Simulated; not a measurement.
# BeAl35N36H at 3 levels of theory: results, times and hardware

The system is a supercell of composition BeAl35N36H with a charge of +1 per cell. A run at the HSE06 level (73 atoms, 1×1×1 shifted k mesh) took 2.1 min, on 8 threads of an Intel Xeon Platinum 8488C (Sapphire Rapids), building on an earlier run.

Cell: 73 atoms, edges of 9.389, 9.389 and 10.035 Å, angles of 90°, 90° and 120°, 10.49 Å³ per atom. Single points with forces, run with an electronic-structure code. Settings: spin-polarised; total moment held. Each one ran with 8 threads of an Intel Xeon Platinum 8488C (Sapphire Rapids).
- PBE (plane waves to 420 eV with PAW (an earlier set); 2×2×2 shifted mesh; started from an earlier run; also populations, field gradients and analysis of states): 34 s; gap 0.02 eV, largest force 0.122 eV/Å, net moment 1.00 μB
- r²SCAN (plane waves to 500 eV with PAW (an earlier set); 1×1×1 shifted mesh): 16 s; gap 0.12 eV, largest force 0.429 eV/Å, net moment 1.00 μB
- HSE06 (plane waves to 420 eV with PAW (an earlier set); 1×1×1 shifted mesh; started from an earlier run; also populations, field gradients and analysis of states): 2.1 min; gap 0.41 eV, largest force 0.482 eV/Å, net moment 1.00 μB

No ratio to PBE is drawn for r²SCAN or HSE06, since the runs differ in settings. At one k point in this cell, the results of HSE06 may be off.

The HSE06 run was launched with `dft run input.yaml --threads 8 --pin off --max-ram 19783MiB --backend cpu --events-out ev --progress --plain --runs-dir out`.

Times are wall-clock times, each measured once on a host shared with other jobs, which makes it rough. The times of the program are those of a development build of December 2026. With spin, its times can include a search for a lower state. Gaps lie between the cell's highest filled and lowest empty level on the k mesh. The 1×1×1 mesh is coarse, and a denser one would cost more. Results belong to these settings; their convergence is not shown here.
